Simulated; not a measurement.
# C10H18O4RuSn2 at 8 levels of theory: results, times and hardware

C10H18O4RuSn2 has 35 atoms, and is taken here as neutral and with spin multiplicity 3, which need not be its ground state. A run at the RPA@PBE/def2-SVP level (369 basis functions) took 12 s, on one NVIDIA H100 GPU and 2 threads of an AMD EPYC 7R13 (Zen 3), building on an earlier run. Every run below took under a minute.

Neighbour distances include: Ru–Sn 2.74 Å, Sn–C 2.18 Å, Ru–C 1.95 Å, C–O 1.17 Å. Single points, run with an electronic-structure code. Settings: unrestricted; no search from other starts; core potential; started from an earlier run. Hardware for each run: one NVIDIA H100 GPU and 2 threads of an AMD EPYC 7R13 (Zen 3).

| Method | Basis | Energy (hartree) | Correlation energy (hartree) | Wall time | Notes |
| --- | --- | --- | --- | --- | --- |
| PBE-D4 | def2-TZVP (682 functions) | −1215.93635 | – | 8.0 s | density fitting |
| r²SCAN-D4 | def2-TZVP (682 functions) | −1216.53549 | – | 13 s | density fitting |
| B3LYP-D4 | def2-TZVP (682 functions) | −1216.91911 | – | 12 s | density fitting |
| BHLYP-D4 | def2-TZVP (682 functions) | −1215.98713 | – | 10 s | density fitting |
| PBE0-D4 | def2-TZVP (682 functions) | −1215.89569 | – | 7.5 s | density fitting |
| B2PLYP | def2-TZVP (682 functions) | −1215.57401 | – | 17 s | 22 frozen orbitals; density fitting |
| MP2 | def2-SVP (369 functions) | −1211.67634 | −2.87331 | 9.0 s | 22 frozen orbitals |
| RPA@PBE | def2-SVP (369 functions) | −1212.97559 | −4.38564 | 12 s | 22 frozen orbitals |

No ratio to PBE-D4/def2-TZVP is drawn for the higher levels, because of different settings or a start from an earlier run. ⟨S²⟩ of the unrestricted determinant reaches 2.30, against 2.00 for a pure spin state.

The RPA@PBE/def2-SVP run was launched with `dft run in.yaml --threads 2 --pin off --events-out ev --progress --plain --max-ram 32768MiB --backend cuda --devices 0, --max-vram 18GiB`.

Each time is the wall time of a single run on a host shared with other jobs, which makes it rough. Other jobs may have used the GPU too. The program was a development build of December 2026, and later builds may differ in speed. Results belong to these settings; their convergence is not shown here.
